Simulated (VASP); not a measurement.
# How long does r²SCAN take for LiBC4N3?

The system is a supercell of composition LiBC4N3. A run at the r²SCAN level (9 atoms, 4×3×4 shifted k mesh) took 10 min in VASP, with 1 MPI rank on an AMD EPYC (Zen 5).

Cell: 9 atoms, edges of 5.449 Å, angles of 90°, 17.98 Å³ per atom. Single point with forces and stress, run with VASP 6.6.1. Settings: plane waves to 650 eV with PAW (B, C, Li_sv, N); a 3×3×3 k mesh; no spin polarisation. PBE took 86 s with 1 MPI rank on an Intel Xeon. Result: no gap, pressure −0.3 GPa, largest force 0.413 eV/Å.

Another structure of this composition: 9 atoms, edges of 5.434, 5.507 and 5.499 Å, angles of 89.6°, 90.5° and 88.9°, 18.28 Å³ per atom. Single point with forces, stress and fields on a grid, run with VASP 6.6.1. Settings: plane waves to 720 eV with PAW (B, C, Li_sv, N); a 4×3×4 shifted k mesh; no spin polarisation. r²SCAN took 10 min with 1 MPI rank on an AMD EPYC (Zen 5). Result: no gap, pressure −5.4 GPa, largest force 8.730 eV/Å.

The forces show that the atoms are well away from equilibrium. The time of r²SCAN includes a first step with PBE, which took 2.2 min.

Each step of the r²SCAN run was launched with `mpirun -np 1 vasp_std > vasp.out`.

Each time is the wall time of a single run on a host shared with other jobs, which makes it rough. Results belong to these settings; their convergence is not shown here.
